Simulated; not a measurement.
# The cost of calculations on CuAl6

CuAl6 has 7 atoms, and is taken here with a charge of +1 and with spin multiplicity 1. A run at the PBE0-D4/def2-TZVP level (267 basis functions) needed 9.0 s, on 4 threads of an Arm Neoverse V2, building on an earlier run. Every run below took under ten seconds.

Neighbour distances: Cu–Al 2.47 to 3.08 Å, Al–Al 2.52 to 2.73 Å. Single points, computed with an electronic-structure code. Settings: def2-TZVP (267 functions); no search from other starts; started from an earlier run. Each one ran with 4 threads of an Arm Neoverse V2.
- PBE-D4: 3.9 s; energy −3093.95269 hartree, HOMO–LUMO gap 0.70 eV
- PBE0-D4: 9.0 s; energy −3094.04182 hartree, HOMO–LUMO gap 2.01 eV

No cost ratio is given, because of a start from an earlier run.

The PBE0-D4 run was launched with `dft run in.yaml --threads 4 --pin off --events-out ev --progress --plain --max-ram 4787MiB`.

Times are wall-clock times, each measured once on a host shared with other jobs, which makes it rough. The times of the program are those of a development build of December 2026. Results belong to these settings; their convergence is not shown here.
